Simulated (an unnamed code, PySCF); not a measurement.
# How long does PBE0 take for C3H8N2Si?

C3H8N2Si (SMILES N=CC1C[SiH2]N1) has 14 atoms, and is taken here as neutral and with spin multiplicity 1. An NMR calculation at the PBE0/pcSseg-1 level (149 basis functions) took 39 s in PySCF, on 1 thread of an Arm Neoverse N1.

Neighbour distances include: Si–N 1.72 Å, Si–C 1.91 Å, C–N 1.25 to 1.45 Å, C–C 1.50 to 1.54 Å. Single points, run with the unnamed code. Hardware for each run: 2 threads of an Intel Xeon at 2.7 GHz.
- r²SCAN-D4 (def2-SVP, 128 functions; no search from other starts): energy −517.67785 hartree
- HF (STO-3G, 42 functions): energy −509.91496 hartree

Another geometry was used too. Neighbour distances include: Si–N 1.72 Å, Si–C 1.91 Å, C–N 1.25 to 1.45 Å, C–C 1.49 to 1.54 Å. NMR calculation with field gradients and fields on a grid, computed with PySCF 2.14.0 (with in-house routines). Settings: pcSseg-1 (149 functions); density fitting. PBE0 took 39 s on 1 thread of an Arm Neoverse N1. Result: mean C shielding 100.5 ppm, mean H shielding 26.86 ppm, HOMO–LUMO gap 6.53 eV.

The r²SCAN-D4/def2-SVP run was launched with `dft run input.yaml --threads 2 --pin off --max-ram 4350MiB --events-out events.jsonl --progress --plain --runs-dir runs`.

Each time is the wall time of a single run on a shared host, where other jobs can slow it. The unnamed code was a development build of December 2026. Results belong to these settings; their convergence is not shown here.
